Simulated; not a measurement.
# What PBE and r²SCAN cost for MgGa63HO96

The system is a supercell of composition MgGa63HO96 with a charge of +1 per cell. A run at the r²SCAN level (161 atoms, 1×1×1 k mesh) needed 12 s, on one NVIDIA H100 GPU and 4 threads of an AMD EPYC 7R13 (Zen 3). Every run below took under a minute.

Cell: 161 atoms, edges of 12.456, 12.333 and 11.754 Å, angles of 90°, 103.7° and 90°, 10.90 Å³ per atom. Single points with forces, computed with an electronic-structure code. Settings: spin-polarised; total moment held. Each run used one NVIDIA H100 GPU and 4 threads of an AMD EPYC 7R13 (Zen 3).

| Method | Basis | k mesh | Gap (eV) | Largest force (eV/Å) | Net moment (μB) | Wall time | Notes |
| --- | --- | --- | --- | --- | --- | --- | --- |
| PBE | PAW (an earlier set), 420 eV | 2×2×2 shifted | none | 0.052 | 1.00 | 48 s | started from an earlier run; also populations, field gradients and analysis of states |
| r²SCAN | PAW (an earlier set), 500 eV | 1×1×1 | 0.05 | 0.294 | 1.00 | 12 s |  |

No ratio is drawn from the two times, since the runs differ in settings.

Each time is the wall time of a single run on a host shared with other jobs, which makes it rough. Other jobs may have used the GPU too. The program was a development build of December 2026, and later builds may differ in speed. With spin, its times can include a search for a lower state. Gaps lie between the cell's highest filled and lowest empty level on the k mesh. The results hold for the settings shown, and need not be converged.
